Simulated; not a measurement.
# The cost of calculations on LiMgBH2O

LiMgBH2O has 6 atoms, and is taken here as neutral and with spin multiplicity 1. A run at the CCSD(T)/def2-TZVPP level (141 basis functions) needed 22 s, on 2 threads of an Arm Neoverse V2.

Neighbour distances include: Mg–B 2.35 Å, Li–Mg 2.99 Å, B–O 1.23 Å, Li–O 1.85 Å. Single points, computed with an electronic-structure code. Settings: def2-TZVPP (141 functions). Each run used 2 threads of an Arm Neoverse V2.

| Method | Energy (hartree) | Correlation energy (hartree) | HOMO–LUMO gap (eV) | Wall time | Notes |
| --- | --- | --- | --- | --- | --- |
| PBE-D4 | −308.70580 | – | – | 1.5 s |  |
| r²SCAN-D4 | −308.89091 | – | – | 3.0 s |  |
| B3LYP-D4 | −309.02358 | – | – | 1.9 s |  |
| PBE0-D4 | −308.73267 | – | 5.84 | 1.7 s |  |
| ωB97M-V | −308.92663 | – | – | 6.5 s |  |
| CCSD(T) | −308.50834 | −0.62778 | – | 22 s | 3 frozen orbitals |

With matching settings and hardware, r²SCAN-D4 took about 2.0 times as long as PBE-D4, ωB97M-V about 4.5 times and CCSD(T) about 15 times.

The CCSD(T) run was launched with `dft run in.yaml --threads 2 --pin off --events-out ev --progress --plain --max-ram 4352MiB`.

Times are wall-clock times, each measured once on a host shared with other jobs, which makes it rough. The program was a development build of December 2026, and later builds may differ in speed. Unless noted, its times include a search for a lower state from other starts. The results hold for the settings shown, and need not be converged.
